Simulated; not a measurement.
# AlGeSbH3F at 3 levels of theory: results, times and hardware

AlGeSbH3F has 7 atoms, and is taken here as neutral and with spin multiplicity 1. A run at the CCSD(T)/def2-SVP level (105 basis functions) took 11 s, on 2 threads of an Intel Xeon Platinum 8375C (Ice Lake). Every run below took under a minute.

Neighbour distances include: Ge–Sb 2.63 Å, Al–Sb 2.72 Å, Al–Ge 2.77 Å, Al–F 1.69 Å. Single points, run with an electronic-structure code. Settings: core potential. Hardware for each run: 2 threads of an Intel Xeon Platinum 8375C (Ice Lake).
- PBE0 (def2-TZVPD, 220 functions; also forces): 11 s; energy −2660.99909 hartree, HOMO–LUMO gap 3.30 eV, dipole 2.66 D
- MP2 (def2-TZVPP, 213 functions; 19 frozen orbitals): 6.6 s; energy −2658.77744 hartree, correlation energy −0.92945 hartree
- CCSD(T) (def2-SVP, 105 functions; 19 frozen orbitals): 11 s; energy −2658.00042 hartree, correlation energy −0.64131 hartree

No ratio to PBE0/def2-TZVPD is drawn for MP2/def2-TZVPP or CCSD(T)/def2-SVP, since the runs differ in settings.

The CCSD(T)/def2-SVP run was launched with `dft run input.yaml --threads 2 --pin off --max-ram 4350MiB --events-out events.jsonl --progress --plain --runs-dir runs`.

Each time is the wall time of a single run on a host shared with other jobs, which makes it rough. The times of the program are those of a development build of December 2026. Unless noted, its times include a search for a lower state from other starts. The results hold for the settings shown, and need not be converged.
